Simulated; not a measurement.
# How long does r²SCAN take for C5H11AlS?

C5H11AlS (SMILES C=CC1C[S+]([AlH3-])C1) has 18 atoms, and is taken here as neutral and with spin multiplicity 1. A run at the r²SCAN-D4/def2-SVP level (161 basis functions) finished in 2.3 s, on 4 threads of an Arm Neoverse V2.

Neighbour distances include: Al–S 2.45 Å, C–S 1.83 Å, C–C 1.32 to 1.54 Å, Al–H 1.57 Å. Single points, run with an electronic-structure code. Hardware for each run: 4 threads of an Arm Neoverse V2.
- r²SCAN-D4 (def2-SVP, 161 functions; no search from other starts): 2.3 s; energy −837.18565 hartree
- HF (STO-3G, 54 functions): 0.20 s; energy −825.56129 hartree

No ratio is drawn from the two times, since the runs differ in settings.

The r²SCAN-D4/def2-SVP run was launched with `dft run input.yaml --threads 4 --pin off --max-ram 7830MiB --events-out events.jsonl --progress --plain --runs-dir runs`.

Each time is the wall time of a single run on a shared host, where other jobs can slow it. The program was a development build of December 2026, and later builds may differ in speed. Unless noted, its times include a search for a lower state from other starts. The results hold for the settings shown, and need not be converged.
